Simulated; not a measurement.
# Timings for Hf31CoHO64: PBE, HSE06 and more

The system is a supercell of composition Hf31CoHO64. A run at the HSE06 level (97 atoms, 1×1×1 k mesh) took 33 s, on one NVIDIA H100 GPU and 4 threads of an AMD EPYC 7R13 (Zen 3), building on an earlier run. Every run below took under a minute.

Cell: 97 atoms, edges of 10.323, 10.425 and 10.705 Å, angles of 90°, 99.7° and 90°, 11.71 Å³ per atom. Single points with forces, computed with an electronic-structure code. Settings: a 1×1×1 k mesh; no spin polarisation. Hardware for each run: one NVIDIA H100 GPU and 4 threads of an AMD EPYC 7R13 (Zen 3).

| Method | Basis | Gap (eV) | Largest force (eV/Å) | Wall time | Notes |
| --- | --- | --- | --- | --- | --- |
| PBE | PAW (an earlier set), 420 eV | 1.26 | 0.024 | 2.2 s | started from an earlier run |
| r²SCAN | PAW (an earlier set), 500 eV | 2.13 | 0.420 | 3.8 s |  |
| HSE06 | PAW (an earlier set), 420 eV | 3.99 | 0.606 | 33 s | started from an earlier run; also populations and analysis of states |

No ratio to PBE is drawn for r²SCAN or HSE06, since the runs differ in settings. The gap is 2.73 eV wider with HSE06 than with PBE.

Each time is the wall time of a single run on a shared host, where other jobs can slow it. Other jobs may have used the GPU too. The times of the program are those of a development build of December 2026. Gaps lie between the cell's highest filled and lowest empty level on the k mesh. Results belong to these settings; their convergence is not shown here.
